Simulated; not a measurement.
Timings for Si2HOF2: HF and r²SCAN

Si2HOF2 (SMILES F[Si]O[SiH-]F) has 6 atoms, and is taken here with a charge of −1 and with spin multiplicity 1. A run at the r²SCAN-D4/def2-SVPD level (125 basis functions) finished in 1.2 s, on 2 threads of an Intel Xeon 6975P-C (Granite Rapids).

Neighbour distances: Si–F 1.71 to 1.72 Å, Si–O 1.56 to 1.71 Å, Si–H 1.51 Å. Single points, computed with an electronic-structure code. Each run used 2 threads of an Intel Xeon 6975P-C (Granite Rapids).

Method     Basis                      Energy (hartree)  HOMO–LUMO gap (eV)  Wall time  Notes
r²SCAN-D4  def2-SVPD (125 functions)  −854.13881        1.61                1.2 s      no search from other starts
HF         STO-3G (34 functions)      −841.57950        –                   0.10 s

No ratio is drawn from the two times, since the runs differ in settings. The highest filled level lies above zero in at least one run, where the extra charge is then held only by the finite basis.

The r²SCAN-D4/def2-SVPD run was launched with:
    dft run input.yaml --threads 2 --pin off --max-ram 4350MiB --events-out events.jsonl --progress --plain --runs-dir runs

Each time is the wall time of a single run on a host shared with other jobs, which makes it rough. The program was a development build of December 2026, and later builds may differ in speed. Unless noted, its times include a search for a lower state from other starts. The results hold for the settings shown, and need not be converged.
